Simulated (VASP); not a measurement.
# Timings for V2Mn2O7: LDA and r²SCAN

The system is a crystal of composition V2Mn2O7. A run at the r²SCAN+U level (11 atoms, 4×4×5 k mesh) finished in 45 min in VASP, with 1 MPI rank on an Intel Xeon (Emerald Rapids).

Cell: 11 atoms, space group C2/m, edges of 5.504, 5.504 and 4.966 Å, angles of 98.3°, 98.3° and 104.8°, 12.85 Å³ per atom. Single points with forces, stress and populations, run with VASP 6.6.1. Settings: spin-polarised. Hardware for each run: 1 MPI rank on an Intel Xeon (Emerald Rapids).

| Method | Basis | k mesh | Gap (eV) | Pressure (GPa) | Largest force (eV/Å) | Net moment (μB) | Wall time | Notes |
| --- | --- | --- | --- | --- | --- | --- | --- | --- |
| LDA | PAW (Mn_pv, O, V_sv), 600 eV | 5×5×6 | 0.76 | −5.8 | 1.746 | 10.00 | 16 min |  |
| r²SCAN+U | PAW (Mn_pv, O, V_sv), 660 eV | 4×4×5 | 2.30 | 2.3 | 1.524 | 0.00 | 45 min | U = 2.7 eV on Mn, 1 eV on V; also fields on a grid |

No ratio is drawn from the two times, since the runs differ in settings. The forces show that the atoms are well away from equilibrium. The time of r²SCAN+U includes a first step with PBE, which took 17 min.

Each step of the r²SCAN+U run was launched with `mpirun -np 1 vasp_std > vasp.out`.

Times are wall-clock times, each measured once on a shared host, where other jobs can slow it. Gaps are read on the k mesh, which can miss the band edges. The results hold for the settings shown, and need not be converged.
